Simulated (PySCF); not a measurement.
# Timings for C6H7N3S: PBE0 and B3LYP

C6H7N3S (SMILES C=Cc1cc(SC)nnn1) has 17 atoms, and is taken here as neutral and with spin multiplicity 1. An NMR calculation at the B3LYP/pcSseg-1 level (212 basis functions) finished in 55 s in PySCF, on 1 thread of an Arm Neoverse N1. Every run below took under a minute.

Neighbour distances include: C–S 1.74 to 1.80 Å, N–N 1.29 to 1.31 Å, C–N 1.33 to 1.35 Å, C–C 1.34 to 1.46 Å. NMR calculations, computed with PySCF 2.14.0 (with in-house routines). Settings: pcSseg-1 (212 functions); density fitting. Each run used 1 thread of an Arm Neoverse N1.
- B3LYP: 55 s; mean C shielding 56.5 ppm, mean H shielding 26.42 ppm, HOMO–LUMO gap 4.63 eV
- PBE0 (continuum solvent, benzene): 56 s; mean C shielding 61.6 ppm, mean H shielding 26.11 ppm, HOMO–LUMO gap 5.06 eV

No cost ratio is given, since the runs differ in settings.

Times are wall-clock times, each measured once on a shared host, where other jobs can slow it. Results belong to these settings; their convergence is not shown here.
